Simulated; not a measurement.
# GaB2SiH4Cl: results and run times by method

GaB2SiH4Cl has 9 atoms, and is taken here as neutral and with spin multiplicity 1. A run at the r²SCAN-D4/def2-SVP level (116 basis functions) took 2.5 s, on 2 threads of an Intel Xeon Platinum 8259CL (Cascade Lake). Every run below took under ten seconds.

Neighbour distances include: Ga–Cl 2.17 Å, Ga–Si 2.52 Å, B–Si 1.97 Å, B–B 1.59 Å. Single points, run with an electronic-structure code. Each run used 2 threads of an Intel Xeon Platinum 8259CL (Cascade Lake).
- r²SCAN-D4 (def2-SVP, 116 functions; no search from other starts): 2.5 s; energy −2726.00610 hartree, HOMO–LUMO gap 2.39 eV
- HF (STO-3G, 50 functions): 1.1 s; energy −2692.07542 hartree

No ratio is drawn from the two times, since the runs differ in settings.

The r²SCAN-D4/def2-SVP run was launched with `dft run input.yaml --threads 2 --pin off --max-ram 4350MiB --events-out events.jsonl --progress --plain --runs-dir runs`.

Times are wall-clock times, each measured once on a shared host, where other jobs can slow it. The program was a development build of December 2026, and later builds may differ in speed. Unless noted, its times include a search for a lower state from other starts. Results belong to these settings; their convergence is not shown here.
